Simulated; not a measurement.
# AlGeSiH4: results and run times by method

AlGeSiH4 (SMILES [AlH3-][Si+]=[GeH]) has 7 atoms, and is taken here as neutral and with spin multiplicity 2. A run at the r²SCAN-D4/def2-SVP level (88 basis functions) took 3.6 s, on 2 threads of an Arm Neoverse V2. Every run below took under ten seconds.

Neighbour distances: Ge–Si 2.37 Å, Al–Si 2.50 Å, Ge–H 1.62 Å, Al–H 1.57 to 1.63 Å. Single points, computed with an electronic-structure code. Settings: unrestricted. Each run used 2 threads of an Arm Neoverse V2.

| Method | Basis | Energy (hartree) | Wall time | Notes |
| --- | --- | --- | --- | --- |
| r²SCAN-D4 | def2-SVP (88 functions) | −2610.71997 | 3.6 s | no search from other starts |
| HF | STO-3G (40 functions) | −2578.51547 | 1.6 s |  |

No cost ratio is given, since the runs differ in settings.

The r²SCAN-D4/def2-SVP run was launched with `dft run input.yaml --threads 2 --pin off --max-ram 4350MiB --events-out events.jsonl --progress --plain --runs-dir runs`.

Each time is the wall time of a single run on a host shared with other jobs, which makes it rough. The program was a development build of December 2026, and later builds may differ in speed. Unless noted, its times include a search for a lower state from other starts. The results hold for the settings shown, and need not be converged.
